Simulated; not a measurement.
# The cost of calculations on C6H10O2

C6H10O2 (SMILES COC1C(=O)CC1C) has 18 atoms, and is taken here as neutral and with spin multiplicity 1. A run at the CCSD(T)/def2-SVP level (162 basis functions) needed 3.0 min, on 2 threads of an Intel Xeon at 2.5 GHz (Skylake/Cascade Lake). Every run below took under five minutes.

Neighbour distances: C–O 1.20 to 1.41 Å, C–C 1.52 to 1.56 Å, C–H 1.10 to 1.11 Å. Single points, run with an electronic-structure code. Each run used 2 threads of an Intel Xeon at 2.5 GHz (Skylake/Cascade Lake).

| Method | Basis | Energy (hartree) | Correlation energy (hartree) | Wall time | Notes |
| --- | --- | --- | --- | --- | --- |
| MP2 | def2-TZVPP (388 functions) | −384.32484 | −1.46575 | 59 s | 8 frozen orbitals |
| CCSD(T) | def2-SVP (162 functions) | −383.71870 | −1.29709 | 3.0 min | 8 frozen orbitals |

No cost ratio is given, since the runs differ in settings.

Another geometry was used too. Neighbour distances: C–O 1.20 to 1.41 Å, C–C 1.51 to 1.55 Å, C–H 1.09 to 1.10 Å. Single point, computed with an electronic-structure code. Settings: def2-SVP (162 functions); no search from other starts. r²SCAN-D4 took 7.8 s on 2 threads of an Intel Xeon at 2.5 GHz (Skylake/Cascade Lake). Result: energy −384.55516 hartree, HOMO–LUMO gap 3.64 eV.

The CCSD(T)/def2-SVP run was launched with `dft run input.yaml --threads 2 --pin off --max-ram 5220MiB --events-out events.jsonl --progress --plain --runs-dir runs`.

Times are wall-clock times, each measured once on a shared host, where other jobs can slow it. The times of the program are those of a development build of December 2026. Unless noted, its times include a search for a lower state from other starts. The results hold for the settings shown, and need not be converged.
